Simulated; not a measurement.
C3H9FTi: results and run times by method

C3H9FTi has 14 atoms, and is taken here as neutral and with spin multiplicity 1. A run at the r²SCAN-D4/def2-SVP level (132 basis functions) took 4.2 s, on 2 threads of an Arm Neoverse V2. Every run below took under ten seconds.

Neighbour distances include: Ti–F 2.09 Å, Ti–C 2.08 Å, C–F 1.51 Å, C–C 1.51 Å. Single points, run with an electronic-structure code. Hardware for each run: 2 threads of an Arm Neoverse V2.

Method     Basis                     Energy (hartree)  HOMO–LUMO gap (eV)  Wall time  Notes
r²SCAN-D4  def2-SVP (132 functions)  −1068.53216       3.25                4.2 s      no search from other starts
HF         STO-3G (47 functions)     −1055.29626       –                   0.34 s

No cost ratio is given, since the runs differ in settings.

The r²SCAN-D4/def2-SVP run was launched with:
    dft run input.yaml --threads 2 --pin off --max-ram 6090MiB --events-out events.jsonl --progress --plain --runs-dir runs

Each time is the wall time of a single run on a shared host, where other jobs can slow it. The program was a development build of December 2026, and later builds may differ in speed. Unless noted, its times include a search for a lower state from other starts. Results belong to these settings; their convergence is not shown here.
